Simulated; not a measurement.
# How long does CCSD(T) take for AlBSiNH5?

AlBSiNH5 has 9 atoms, and is taken here as neutral and with spin multiplicity 1. A run at the CCSD(T)/def2-TZVPP level (216 basis functions) took 24 s, on 2 threads of an Intel Xeon 6975P-C (Granite Rapids). Every run below took under a minute.

Neighbour distances include: Al–Si 2.50 Å, Si–N 1.69 Å, Al–N 1.85 Å, B–Si 1.93 Å. Single points, computed with an electronic-structure code. Settings: def2-TZVPP (216 functions). Each one ran with 2 threads of an Intel Xeon 6975P-C (Granite Rapids).

| Method | Energy (hartree) | Correlation energy (hartree) | HOMO–LUMO gap (eV) | Wall time | Notes |
| --- | --- | --- | --- | --- | --- |
| PBE-D4 | −614.19179 | – | – | 1.4 s |  |
| r²SCAN-D4 | −614.48239 | – | – | 3.3 s |  |
| B3LYP-D4 | −614.64246 | – | – | 2.0 s |  |
| PBE0-D4 | −614.24962 | – | 4.50 | 2.2 s |  |
| ωB97M-V | −614.50284 | – | – | 5.5 s |  |
| CCSD(T) | −613.51463 | −0.58719 | – | 24 s | 12 frozen orbitals |

On like hardware and at like settings, r²SCAN-D4 took about 2.4 times as long as PBE-D4, ωB97M-V about 3.9 times and CCSD(T) about 17 times.

The CCSD(T) run was launched with `dft run in.yaml --threads 2 --pin off --events-out ev --progress --plain --max-ram 4352MiB`.

Each time is the wall time of a single run on a shared host, where other jobs can slow it. The program was a development build of December 2026, and later builds may differ in speed. Unless noted, its times include a search for a lower state from other starts. The results hold for the settings shown, and need not be converged.
